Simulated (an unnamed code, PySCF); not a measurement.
# What r²SCAN and CCSD(T) cost for C4H5ClO2Si

C4H5ClO2Si (SMILES O=C1OCC=C1[SiH2]Cl) has 13 atoms, and is taken here as neutral and with spin multiplicity 1. A run at the CCSD(T)/def2-SVP level (145 basis functions) took 17 s in the unnamed code, on 2 threads of an AMD EPYC 9R45 (Zen 5).

Neighbour distances include: Si–Cl 2.09 Å, Si–C 1.87 Å, C–O 1.20 to 1.42 Å, C–C 1.34 to 1.50 Å. Single points, run with the unnamed code. Each run used 2 threads of an AMD EPYC 9R45 (Zen 5).

| Method | Basis | Energy (hartree) | Correlation energy (hartree) | Wall time | Notes |
| --- | --- | --- | --- | --- | --- |
| MP2 | def2-TZVPP (340 functions) | −1054.12859 | −1.38588 | 6.3 s | 16 frozen orbitals |
| CCSD(T) | def2-SVP (145 functions) | −1053.31708 | −1.19100 | 17 s | 16 frozen orbitals |

No cost ratio is given, since the runs differ in settings.

Another geometry was used too. Neighbour distances include: Si–Cl 2.02 Å, Si–C 1.88 Å, C–O 1.20 to 1.41 Å, C–C 1.33 to 1.49 Å. NMR calculation with field gradients, run with PySCF 2.14.0 (with in-house routines). Settings: pcSseg-1 (175 functions); density fitting; PBE0. Result: mean C shielding 45.1 ppm, mean H shielding 25.91 ppm, HOMO–LUMO gap 6.48 eV.

Neighbour distances include: Si–Cl 2.02 Å, Si–C 1.88 Å, C–O 1.20 to 1.41 Å, C–C 1.33 to 1.49 Å. Single point, run with the unnamed code. Settings: def2-SVP (145 functions); no search from other starts. r²SCAN-D4 took 1.7 s on 2 threads of an AMD EPYC 9R45 (Zen 5). Result: energy −1054.94215 hartree.

The CCSD(T)/def2-SVP run was launched with `dft run input.yaml --threads 2 --pin off --max-ram 5220MiB --events-out events.jsonl --progress --plain --runs-dir runs`.

Times are wall-clock times, each measured once on a shared host, where other jobs can slow it. The times of the unnamed code are those of a development build of December 2026. Unless noted, its times include a search for a lower state from other starts. Results belong to these settings; their convergence is not shown here.
